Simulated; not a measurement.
# The cost of calculations on Mo3Se6

Mo3Se6 has 9 atoms, and is taken here as neutral and with spin multiplicity 1. A run at the MP2/def2-SVP level (285 basis functions) finished in 3.1 min, on 4 threads of an Arm Neoverse V1, building on an earlier run. Every run below took under five minutes.

Neighbour distances: Mo–Mo 2.63 Å, Mo–Se 2.22 to 2.43 Å. Single points, computed with an electronic-structure code. Settings: no search from other starts. Each one ran with 4 threads of an Arm Neoverse V1.
- BLYP-D4 (def2-TZVP, 408 functions; core potential; started from an earlier run): 23 s; energy −14614.64548 hartree, HOMO–LUMO gap 0.60 eV
- PBE-D4 (def2-TZVP, 408 functions; core potential; started from an earlier run): 20 s; energy −14612.41093 hartree, HOMO–LUMO gap 0.60 eV
- r²SCAN-D4 (def2-TZVP, 408 functions; core potential; started from an earlier run): 49 s; energy −14614.47516 hartree, HOMO–LUMO gap 0.79 eV
- HF (STO-3G, 189 functions): 25 s; energy −26049.68537 hartree, HOMO–LUMO gap 7.91 eV
- PBE0-D4 (def2-TZVP, 408 functions; core potential; started from an earlier run): 70 s; energy −14612.66650 hartree, HOMO–LUMO gap 2.08 eV
- MP2 (def2-SVP, 285 functions; 54 frozen orbitals; core potential; started from an earlier run): 3.1 min; energy −14602.87751 hartree, correlation energy −2.90747 hartree

No ratio to PBE-D4/def2-TZVP is drawn for r²SCAN-D4/def2-TZVP, PBE0-D4/def2-TZVP or MP2/def2-SVP, because of different settings or a start from an earlier run.

The MP2/def2-SVP run was launched with `dft run in.yaml --threads 4 --pin off --events-out ev --progress --plain --max-ram 6963MiB`.

Times are wall-clock times, each measured once on a host shared with other jobs, which makes it rough. The times of the program are those of a development build of December 2026. The results hold for the settings shown, and need not be converged.
